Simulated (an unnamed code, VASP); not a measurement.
How long does r²SCAN take for Cs2MoS4?

The system is a crystal of composition Cs2MoS4. A relaxation of cell and atoms at the r²SCAN+rVV10 level (7 atoms, 8×8×8 k mesh) needed 44 s in the unnamed code, on 4 threads of an Intel Xeon 6975P-C (Granite Rapids).

Starting cell: 7 atoms, space group I4/mmm, edges of 9.091 Å, angles of 149.5°, 149.5° and 43.7°, 27.60 Å³ per atom. Relaxation of cell and atoms, run with the unnamed code. Settings: plane waves to 500 eV with PAW; an 8×8×8 k mesh; no spin polarisation. r²SCAN+rVV10 took 44 s on 4 threads of an Intel Xeon 6975P-C (Granite Rapids). Result: relaxed volume 28.21 Å³/atom, no gap.

The cell is the same as at the start above. Single point with forces and stress, run with VASP 6.6.1. Settings: plane waves to 500 eV with PAW (Cs_sv, Mo_sv, S); a 6×6×6 k mesh; no spin polarisation; PBEsol. Result: no gap, pressure 0.1 GPa, largest force 0.014 eV/Å.

The r²SCAN+rVV10 run was launched with:
    dft run input.yaml --threads 4 --pin off --max-ram 4608MiB --backend cpu --events-out ev --progress --plain --runs-dir out

Times are wall-clock times, each measured once on a shared host, where other jobs can slow it. The unnamed code was a development build of December 2026, and later builds may differ in speed. Results belong to these settings; their convergence is not shown here.
